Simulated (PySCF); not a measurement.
The cost of calculations on CH5ClGeS

CH5ClGeS (SMILES C[S][GeH2][Cl]) has 9 atoms, and is taken here as neutral and with spin multiplicity 1. A run at the G₀W₀@PBE0/cc-pVDZ level (102 basis functions) took 57 s in PySCF, on 1 thread of an Intel Xeon at 2.5 GHz (Skylake/Cascade Lake).

Neighbour distances include: Ge–Cl 2.16 Å, Ge–S 2.19 Å, C–S 1.81 Å, Ge–H 1.53 to 1.54 Å. Single points, computed with PySCF 2.14.0. Hardware for each run: 1 thread of an Intel Xeon at 2.5 GHz (Skylake/Cascade Lake).

Method     Basis                     Energy (hartree)  HOMO–LUMO gap (eV)  Dipole (D)  Wall time  Notes
PBE        STO-3G (46 functions)     −2941.90544       5.05                2.49        36 s       also forces
HF         def2-SVP (107 functions)  −2972.67607       13.55               1.88        41 s       also forces
B3LYP      6-31G* (98 functions)     −2976.33000       6.22                1.94        1.7 min    Cartesian functions; also forces
PBE0       def2-SVP (107 functions)  −2975.40681       7.01                1.74        1.8 min    also forces
G₀W₀@PBE0  cc-pVDZ (102 functions)   –                 11.06               –           57 s

With matching settings and hardware, PBE0/def2-SVP took about 2.6 times as long as HF/def2-SVP. No ratio to HF/def2-SVP is drawn for B3LYP/6-31G* or G₀W₀@PBE0/cc-pVDZ, since the runs differ in settings. The GW gap is that between quasiparticle levels.

The G₀W₀@PBE0/cc-pVDZ run was launched with:
    OMP_NUM_THREADS=1 python calc.py

Times are wall-clock times, each measured once on a host shared with other jobs, which makes it rough. The results hold for the settings shown, and need not be converged.
